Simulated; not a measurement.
# LiTi35O72: results and run times by method

The system is a supercell of composition LiTi35O72. A run at the r²SCAN level (108 atoms, 1×1×1 k mesh) finished in 9.0 s, on one NVIDIA H100 GPU and 4 threads of an AMD EPYC 7R13 (Zen 3).

Cell: 108 atoms, edges of 11.396, 11.396 and 11.091 Å, angles of 110°, 110° and 90°, 11.67 Å³ per atom. Single points with forces, computed with an electronic-structure code. Settings: a 1×1×1 k mesh; spin-polarised; total moment held. Hardware for each run: one NVIDIA H100 GPU and 4 threads of an AMD EPYC 7R13 (Zen 3).
- PBE (plane waves to 420 eV with PAW (an earlier set); started from an earlier run): 8.1 s; gap 0.16 eV, largest force 0.021 eV/Å, net moment 1.00 μB
- r²SCAN (plane waves to 500 eV with PAW (an earlier set)): 9.0 s; gap 0.27 eV, largest force 0.769 eV/Å, net moment 1.00 μB

No ratio is drawn from the two times, since the runs differ in settings.

Each time is the wall time of a single run on a host shared with other jobs, which makes it rough. Other jobs may have used the GPU too. The times of the program are those of a development build of December 2026. With spin, its times can include a search for a lower state. Gaps lie between the cell's highest filled and lowest empty level on the k mesh. Some runs may not have reached the lowest state. Results belong to these settings; their convergence is not shown here.
